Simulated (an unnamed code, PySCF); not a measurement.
CH2AlNO: results and run times by method

CH2AlNO (SMILES O=C=[N][AlH2]) has 6 atoms, and is taken here as neutral and with spin multiplicity 1. A run at the CCSD(T)/def2-QZVPP level (301 basis functions) took 2.8 s in the unnamed code, on one NVIDIA H100 GPU and 2 threads of an AMD EPYC 7R13 (Zen 3).

Neighbour distances: Al–N 1.77 Å, C–O 1.17 Å, C–N 1.20 Å, Al–H 1.58 Å. Single points, computed with the unnamed code.

Method     Basis                       Energy (hartree)  Correlation energy (hartree)  HOMO–LUMO gap (eV)  Dipole (D)  Wall time  Hardware                                            Notes
LDA        def2-TZVPP (163 functions)  −409.44670        –                             4.40                –           0.86 s     2 threads, AMD EPYC 7R13 (Zen 3)
BLYP-D4    def2-TZVPP (163 functions)  −411.82032        –                             4.52                –           1.2 s      2 threads, AMD EPYC 7R13 (Zen 3)
B97M-V     def2-TZVPP (163 functions)  −411.75344        –                             5.02                –           3.6 s      2 threads, AMD EPYC 7R13 (Zen 3)
r²SCAN-D4  def2-TZVPP (163 functions)  −411.72102        –                             5.18                1.93        2.8 s      2 threads, AMD EPYC 7R13 (Zen 3)                    also forces
BHLYP-D4   def2-TZVPP (163 functions)  −411.74973        –                             8.63                –           1.7 s      2 threads, AMD EPYC 7R13 (Zen 3)
HSE06-D4   def2-TZVPP (163 functions)  −411.51579        –                             5.85                –           1.7 s      2 threads, AMD EPYC 7R13 (Zen 3)
PBE0-D4    def2-TZVPP (163 functions)  −411.53002        –                             6.62                –           1.4 s      2 threads, AMD EPYC 7R13 (Zen 3)
PBE-QIDH   def2-TZVPP (163 functions)  −411.41113        –                             –                   –           2.7 s      2 threads, AMD EPYC 7R13 (Zen 3)                    8 frozen orbitals
RPA@PBE    def2-TZVPP (163 functions)  −411.36211        −1.01647                      –                   –           2.2 s      2 threads, AMD EPYC 7R13 (Zen 3)                    8 frozen orbitals
CCSD(T)    def2-TZVPP (163 functions)  −411.07745        −0.68115                      –                   –           1.9 s      1 × NVIDIA H100 + 2 threads, AMD EPYC 7R13 (Zen 3)  8 frozen orbitals
CCSD(T)    def2-QZVPP (301 functions)  −411.13528        −0.72454                      –                   –           2.8 s      1 × NVIDIA H100 + 2 threads, AMD EPYC 7R13 (Zen 3)  8 frozen orbitals

With matching settings and hardware, PBE0-D4/def2-TZVPP took about 0.38 times as long as B97M-V/def2-TZVPP, PBE-QIDH/def2-TZVPP about 0.76 times and RPA@PBE/def2-TZVPP about 0.61 times. A ratio under one can come from fewer iterations or a quieter host. No ratio to B97M-V/def2-TZVPP is drawn for BHLYP-D4/def2-TZVPP, CCSD(T)/def2-TZVPP or CCSD(T)/def2-QZVPP, because of different hardware or settings or possibly different loads on the hosts.

Another geometry was used too. Neighbour distances: Al–N 1.78 Å, C–O 1.18 Å, C–N 1.19 Å, Al–H 1.57 Å. Single points, run with PySCF 2.14.0. Hardware for each run: 1 thread of an Arm Neoverse V2.

Method      Basis                      Energy (hartree)  Correlation energy (hartree)  HOMO–LUMO gap (eV)  Notes
G₀W₀@BPW91  6-31++G** (88 functions)   –                 –                             9.99                density fitting with def2-universal-jkfit
CCSD(T)     6-311+G** (108 functions)  −410.95483        −0.58818                      –                   8 frozen orbitals

The GW gap is that between quasiparticle levels.

Another geometry was used too. Neighbour distances: Al–N 1.77 Å, C–O 1.17 Å, C–N 1.20 Å, Al–H 1.57 Å. Single points, computed with the unnamed code. Settings: def2-TZVP (142 functions); no search from other starts; started from an earlier run. Each one ran with 2 threads of an AMD EPYC 7R13 (Zen 3).

Method  Energy (hartree)  Correlation energy (hartree)  HOMO–LUMO gap (eV)  Wall time  Notes
PBE-D4  −411.51195        –                             4.53                0.95 s
HF      −410.39519        –                             12.54               0.75 s
MP2     −411.03137        −0.63618                      –                   1.3 s      8 frozen orbitals

No ratio to PBE-D4 is drawn for MP2, because of a start from an earlier run.

The CCSD(T)/def2-QZVPP run was launched with:
    dft run in.yaml --threads 2 --pin off --events-out ev --progress --plain --max-ram 22528MiB --backend cuda --devices 0, --max-vram 18GiB

Times are wall-clock times, each measured once on a host shared with other jobs, which makes it rough. Other jobs may have used the GPU too. The unnamed code was a development build of December 2026, and later builds may differ in speed. Unless noted, its times include a search for a lower state from other starts. The results hold for the settings shown, and need not be converged.
